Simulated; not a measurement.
# What PBE and PBE0 cost for C2H9NSn

C2H9NSn has 13 atoms, and is taken here as neutral and with spin multiplicity 3, which need not be its ground state. A run at the PBE0-D4/def2-TZVP level (197 basis functions) took 4.5 s, on 4 threads of an Arm Neoverse V2. Every run below took under ten seconds.

Neighbour distances include: Sn–N 2.07 Å, C–N 1.46 Å, C–C 1.53 Å, Sn–H 1.73 to 1.74 Å. Single points, run with an electronic-structure code. Settings: def2-TZVP (197 functions); unrestricted; no search from other starts; core potential. Hardware for each run: 4 threads of an Arm Neoverse V2.

| Method | Energy (hartree) | Wall time | Notes |
| --- | --- | --- | --- |
| PBE-D4 | −350.35455 | 2.9 s | started from an earlier run |
| r²SCAN-D4 | −350.53486 | 6.0 s | started from an earlier run |
| PBE0-D4 | −350.37908 | 4.5 s |  |

No ratio to PBE-D4 is drawn for r²SCAN-D4 or PBE0-D4, because of different settings or a start from an earlier run.

The PBE0-D4 run was launched with `dft run in.yaml --threads 4 --pin off --events-out ev --progress --plain --max-ram 3916MiB`.

Each time is the wall time of a single run on a shared host, where other jobs can slow it. The program was a development build of December 2026, and later builds may differ in speed. The results hold for the settings shown, and need not be converged.
